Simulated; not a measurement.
The cost of calculations on C4H6Mg

C4H6Mg (SMILES C=C[C](=C)[MgH]) has 11 atoms, and is taken here as neutral and with spin multiplicity 1. A run at the r²SCAN-D4/def2-SVP level (104 basis functions) took 1.7 s, on 2 threads of an Intel Xeon at 2.7 GHz. Every run below took under ten seconds.

Neighbour distances: Mg–C 2.07 Å, C–C 1.33 to 1.46 Å, Mg–H 1.66 Å, C–H 1.08 to 1.10 Å. Single points, run with an electronic-structure code. Each run used 2 threads of an Intel Xeon at 2.7 GHz.

Method     Basis                     Energy (hartree)  Wall time  Notes
r²SCAN-D4  def2-SVP (104 functions)  −355.72109        1.7 s      no search from other starts
HF         STO-3G (35 functions)     −350.11553        0.19 s

No cost ratio is given, since the runs differ in settings.

The r²SCAN-D4/def2-SVP run was launched with:
    dft run input.yaml --threads 2 --pin off --max-ram 4350MiB --events-out events.jsonl --progress --plain --runs-dir runs

Each time is the wall time of a single run on a shared host, where other jobs can slow it. The program was a development build of December 2026, and later builds may differ in speed. Unless noted, its times include a search for a lower state from other starts. Results belong to these settings; their convergence is not shown here.
